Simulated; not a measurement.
C3H10GeN2: results and run times by method

C3H10GeN2 (SMILES [NH2][GeH]([NH2])[CH]1CC1) has 16 atoms, and is taken here as neutral and with spin multiplicity 1. A run at the CCSD(T)/def2-SVP level (152 basis functions) finished in 39 s, on 4 threads of an Arm Neoverse V1. Every run below took under a minute.

Neighbour distances include: Ge–N 1.85 Å, Ge–C 1.95 Å, C–C 1.50 to 1.52 Å, Ge–H 1.55 Å. Single points, computed with an electronic-structure code. Hardware for each run: 4 threads of an Arm Neoverse V1.

Method   Basis                       Energy (hartree)  Correlation energy (hartree)  Wall time  Notes
MP2      def2-TZVPP (343 functions)  −2304.98395       −1.20182                      9.3 s      14 frozen orbitals
CCSD(T)  def2-SVP (152 functions)    −2304.33030       −1.07794                      39 s       14 frozen orbitals

No cost ratio is given, since the runs differ in settings.

Another geometry was used too. Neighbour distances include: Ge–N 1.82 Å, Ge–C 1.97 Å, C–C 1.49 to 1.50 Å, Ge–H 1.52 Å. Single point, computed with an electronic-structure code. Settings: def2-SVP (152 functions); no search from other starts. r²SCAN-D4 took 2.1 s on 4 threads of an Arm Neoverse V1. Result: energy −2306.26645 hartree.

The CCSD(T)/def2-SVP run was launched with:
    dft run input.yaml --threads 4 --pin off --max-ram 7830MiB --events-out events.jsonl --progress --plain --runs-dir runs

Each time is the wall time of a single run on a host shared with other jobs, which makes it rough. The program was a development build of December 2026, and later builds may differ in speed. Unless noted, its times include a search for a lower state from other starts. Results belong to these settings; their convergence is not shown here.
